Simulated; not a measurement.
# How long does CCSD(T) take for C2H4FSi?

C2H4FSi (SMILES [CH]=C[SiH2]F) has 8 atoms, and is taken here as neutral and with spin multiplicity 2. A run at the CCSD(T)/def2-TZVPP level (191 basis functions) finished in 80 s, on 4 threads of an Intel Xeon Platinum 8581C (Emerald Rapids). Every run below took under five minutes.

Neighbour distances include: Si–F 1.60 Å, Si–C 1.86 Å, C–C 1.30 Å, Si–H 1.48 Å. Single points, computed with an electronic-structure code. Settings: unrestricted. Each run used 4 threads of an Intel Xeon Platinum 8581C (Emerald Rapids).

| Method | Basis | Energy (hartree) | Correlation energy (hartree) | Dipole (D) | Wall time | Notes |
| --- | --- | --- | --- | --- | --- | --- |
| LDA | def2-TZVPP (191 functions) | −465.44720 | – | – | 1.0 s |  |
| revPBE-D4 | def2-TZVPP (191 functions) | −467.89215 | – | – | 1.6 s |  |
| B97M-V | def2-TZVPP (191 functions) | −467.88732 | – | – | 6.0 s |  |
| r²SCAN-D4 | def2-TZVPP (191 functions) | −467.88429 | – | 1.80 | 3.7 s | also forces |
| CAM-B3LYP-D4 | def2-TZVPP (191 functions) | −467.94113 | – | – | 2.8 s |  |
| HSE06-D4 | def2-TZVPP (191 functions) | −467.66677 | – | – | 2.3 s |  |
| PBE0-D4 | def2-TZVPP (191 functions) | −467.68247 | – | – | 2.3 s |  |
| B2PLYP | def2-TZVPP (191 functions) | −467.75244 | – | – | 3.9 s | 8 frozen orbitals |
| MP2 | def2-QZVPP (361 functions) | −467.22727 | −0.69944 | – | 15 s | 8 frozen orbitals |
| RPA@PBE | def2-TZVPP (191 functions) | −467.55368 | −1.09741 | – | 2.7 s | 8 frozen orbitals |
| CCSD(T) | def2-TZVPP (191 functions) | −467.22579 | −0.71550 | – | 80 s | 8 frozen orbitals |

No ratio to LDA/def2-TZVPP is drawn for the higher levels, because of different settings or searches for a lower state. ⟨S²⟩ of the unrestricted determinant reaches 0.92, against 0.75 for a pure spin state.

The CCSD(T)/def2-TZVPP run was launched with `dft run in.yaml --threads 4 --pin off --events-out ev --progress --plain --max-ram 10444MiB`.

Times are wall-clock times, each measured once on a host shared with other jobs, which makes it rough. The times of the program are those of a development build of December 2026. Unless noted, its times include a search for a lower state from other starts. The results hold for the settings shown, and need not be converged.
